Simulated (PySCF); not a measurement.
# How long does PBE0 take for C5H15N2?

C5H15N2 (SMILES C[NH+](C)CCCN) has 22 atoms, and is taken here with a charge of +1 and with spin multiplicity 1. An NMR calculation at the PBE0/pcSseg-1 level (194 basis functions) finished in 25 s in PySCF, on 1 thread of an Arm Neoverse V1. Every run below took under a minute.

Neighbour distances: C–N 1.43 to 1.51 Å, C–C 1.52 to 1.54 Å, N–H 1.02 to 1.03 Å, C–H 1.10 to 1.11 Å. NMR calculation, computed with PySCF 2.14.0 (with in-house routines). Settings: pcSseg-1 (194 functions); density fitting. PBE0 took 25 s on 1 thread of an Arm Neoverse V1. Result: mean C shielding 139.7 ppm, mean H shielding 28.74 ppm, HOMO–LUMO gap 6.33 eV.

The geometry is the same as above. Single point, computed with PySCF 2.14.0 (with in-house routines). Settings: def2-TZVP (307 functions); density fitting; continuum solvent, N,N-dimethylformamide. ωB97X-D3(BJ) took 32 s on 1 thread of an Arm Neoverse V1. Result: energy −309.19834 hartree, HOMO–LUMO gap 12.14 eV.

Times are wall-clock times, each measured once on a host shared with other jobs, which makes it rough. The results hold for the settings shown, and need not be converged.
